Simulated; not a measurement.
What PBE and PBE0 cost for C16H10S4

C16H10S4 (SMILES c1csc(-c2ccc(-c3ccc(-c4cccs4)s3)s2)c1) has 30 atoms, and is taken here as neutral and with spin multiplicity 3, which need not be its ground state. A run at the PBE0-D4/def2-TZVP level (704 basis functions) took 12 s, on one NVIDIA H100 GPU and 2 threads of an AMD EPYC 7R13 (Zen 3). Every run below took under a minute.

Neighbour distances: C–S 1.73 to 1.75 Å, C–C 1.38 to 1.45 Å, C–H 1.10 Å. Single points, run with an electronic-structure code. Settings: def2-TZVP (704 functions); unrestricted; no search from other starts; density fitting. Each one ran with one NVIDIA H100 GPU and 2 threads of an AMD EPYC 7R13 (Zen 3).

Method   Energy (hartree)  Wall time  Notes
PBE-D4   −2207.29258       6.0 s      started from an earlier run
PBE0-D4  −2207.43871       12 s

No cost ratio is given, since the runs differ in settings.

The PBE0-D4 run was launched with:
    dft run in.yaml --threads 2 --pin off --events-out ev --progress --plain --max-ram 32768MiB --backend cuda --devices 0, --max-vram 18GiB

Times are wall-clock times, each measured once on a host shared with other jobs, which makes it rough. Other jobs may have used the GPU too. The times of the program are those of a development build of December 2026. Results belong to these settings; their convergence is not shown here.
